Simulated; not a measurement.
How long does CCSD(T) take for C2H4O3?

C2H4O3 (SMILES O=COCO) has 9 atoms, and is taken here as neutral and with spin multiplicity 1. A run at the CCSD(T)/def2-TZVPP level (211 basis functions) needed 2.9 min, on 2 threads of an Intel Xeon Platinum 8259CL (Cascade Lake). Every run below took under five minutes.

Neighbour distances: C–O 1.20 to 1.44 Å, O–H 0.96 Å, C–H 1.09 to 1.10 Å. Single points, computed with an electronic-structure code. Each one ran with 2 threads of an Intel Xeon Platinum 8259CL (Cascade Lake).

Method      Basis                       Energy (hartree)  Correlation energy (hartree)  HOMO–LUMO gap (eV)  Dipole (D)  Wall time  Notes
LDA         def2-TZVPP (211 functions)  −302.10383        –                             5.28                –           2.5 s
BLYP-D4     def2-TZVPP (211 functions)  −304.37193        –                             5.39                –           4.2 s
B97M-V      def2-TZVPP (211 functions)  −304.35268        –                             6.23                –           15 s
r²SCAN-D4   def2-TZVPP (211 functions)  −304.26950        –                             6.00                1.33        8.5 s      also forces
HSE06-D4    def2-TZVPP (211 functions)  −304.08030        –                             7.42                –           5.5 s
PBE0-D4     def2-TZVPP (211 functions)  −304.09479        –                             8.22                –           6.0 s
r²SCAN0-D4  def2-TZVPP (211 functions)  −304.22255        –                             8.64                –           7.0 s
PBE-QIDH    def2-TZVPP (211 functions)  −304.04578        –                             –                   –           12 s       5 frozen orbitals
MP2         def2-QZVPP (405 functions)  −303.90703        −1.10672                      –                   –           44 s       5 frozen orbitals
RPA@PBE     def2-TZVPP (211 functions)  −304.31352        −1.59076                      –                   –           10 s       5 frozen orbitals
CCSD(T)     def2-TZVPP (211 functions)  −303.87183        −1.08535                      –                   –           2.9 min    5 frozen orbitals

On like hardware and at like settings, PBE-QIDH/def2-TZVPP took about 4.8 times as long as LDA/def2-TZVPP, RPA@PBE/def2-TZVPP about 4.0 times and CCSD(T)/def2-TZVPP about 69 times. No ratio to LDA/def2-TZVPP is drawn for r²SCAN-D4/def2-TZVPP or MP2/def2-QZVPP, since the runs differ in settings.

The CCSD(T)/def2-TZVPP run was launched with:
    dft run in.yaml --threads 2 --pin off --events-out ev --progress --plain --max-ram 4352MiB

Times are wall-clock times, each measured once on a shared host, where other jobs can slow it. The times of the program are those of a development build of December 2026. Unless noted, its times include a search for a lower state from other starts. The results hold for the settings shown, and need not be converged.
